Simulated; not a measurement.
The cost of calculations on Hg2TeCl2

Hg2TeCl2 has 5 atoms, and is taken here with a charge of −1 and with spin multiplicity 2. A run at the PBE0-D4/def2-TZVPD level (243 basis functions) finished in 11 s, on 4 threads of an Intel Xeon 6975P-C (Granite Rapids).

Neighbour distances: Hg–Te 2.63 Å, Hg–Cl 2.32 Å. Single points, run with an electronic-structure code. Settings: def2-TZVPD (243 functions); unrestricted; no search from other starts; core potential. Hardware for each run: 4 threads of an Intel Xeon 6975P-C (Granite Rapids).

Method   Energy (hartree)  Wall time  Notes
PBE-D4   −1495.33554       4.0 s      started from an earlier run
HF       −1491.23084       16 s       started from an earlier run
PBE0-D4  −1495.34119       11 s

No ratio to PBE-D4 is drawn for PBE0-D4, since the runs differ in settings. The highest filled level lies above zero in at least one run, where the extra charge is then held only by the finite basis.

The PBE0-D4 run was launched with:
    dft run in.yaml --threads 4 --pin off --events-out ev --progress --plain --max-ram 8704MiB

Each time is the wall time of a single run on a host shared with other jobs, which makes it rough. The times of the program are those of a development build of December 2026. Results belong to these settings; their convergence is not shown here.
